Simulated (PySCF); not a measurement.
# Timings for C2EuO4: PBE and r²SCAN

C2EuO4 has 7 atoms, and is taken here with a charge of +1 and with spin multiplicity 1. A run at the r²SCAN level (117 basis functions) took 16 s in PySCF, on 2 threads of an Arm Neoverse N1, building on an earlier run. Every run below took under a minute.

Neighbour distances: Eu–O 2.02 Å, Eu–C 2.99 Å, C–O 1.18 to 1.37 Å, C–C 1.57 Å. Single points with forces, computed with PySCF 2.14.0. Settings: Eu lcecp-1-SVP with ECP52, O def2-SVP, C def2-SVP (117 functions); density fitting; 6 f electrons in the core, outside the multiplicity; started from an earlier run. Each one ran with 2 threads of an Arm Neoverse N1.

| Method | Energy (hartree) | HOMO–LUMO gap (eV) | Wall time |
| --- | --- | --- | --- |
| PBE | −411.63216 | 2.04 | 12 s |
| r²SCAN | −411.82730 | 2.79 | 16 s |

No ratio is drawn from the two times, because of a start from an earlier run.

The r²SCAN run was launched with `OMP_NUM_THREADS=2 python run.py`.

Times are wall-clock times, each measured once on a host shared with other jobs, which makes it rough. The results hold for the settings shown, and need not be converged.
